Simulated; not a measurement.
# The cost of calculations on CH3FSe

CH3FSe (SMILES F[CH-][SeH2+]) has 6 atoms, and is taken here as neutral and with spin multiplicity 1. A run at the r²SCAN-D4/def2-SVP level (75 basis functions) finished in 2.9 s, on 1 thread of an Intel Xeon at 2.5 GHz (Skylake/Cascade Lake).

Neighbour distances: C–Se 1.86 Å, C–F 1.36 Å, Se–H 1.47 to 1.56 Å, C–H 1.10 Å. Single points, computed with an electronic-structure code. Hardware for each run: 1 thread of an Intel Xeon at 2.5 GHz (Skylake/Cascade Lake).
- r²SCAN-D4 (def2-SVP, 75 functions; no search from other starts): 2.9 s; energy −2540.69777 hartree
- HF (STO-3G, 31 functions): 0.51 s; energy −2510.52129 hartree

No cost ratio is given, since the runs differ in settings.

The r²SCAN-D4/def2-SVP run was launched with `dft run input.yaml --threads 1 --pin off --max-ram 2610MiB --events-out events.jsonl --progress --plain --runs-dir runs`.

Times are wall-clock times, each measured once on a shared host, where other jobs can slow it. The program was a development build of December 2026, and later builds may differ in speed. Unless noted, its times include a search for a lower state from other starts. The results hold for the settings shown, and need not be converged.
